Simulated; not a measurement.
# S3 at 3 levels of theory: results, times and hardware

S3 has 3 atoms, and is taken here as neutral and with spin multiplicity 3, which need not be its ground state. A run at the PBE0-D4/def2-TZVP level (111 basis functions) took 3.0 s, on 4 threads of an Arm Neoverse V1. Every run below took under ten seconds.

Neighbour distances: S–S 2.02 to 2.18 Å. Single points, computed with an electronic-structure code. Settings: def2-TZVP (111 functions); unrestricted; no search from other starts. Hardware for each run: 4 threads of an Arm Neoverse V1.
- PBE-D4 (started from an earlier run): 0.95 s; energy −1194.03236 hartree
- r²SCAN-D4 (started from an earlier run): 2.7 s; energy −1194.44715 hartree
- PBE0-D4: 3.0 s; energy −1194.11242 hartree

No ratio to PBE-D4 is drawn for r²SCAN-D4 or PBE0-D4, because of different settings or a start from an earlier run.

The PBE0-D4 run was launched with `dft run in.yaml --threads 4 --pin off --events-out ev --progress --plain --max-ram 3916MiB`.

Each time is the wall time of a single run on a shared host, where other jobs can slow it. The times of the program are those of a development build of December 2026. Results belong to these settings; their convergence is not shown here.
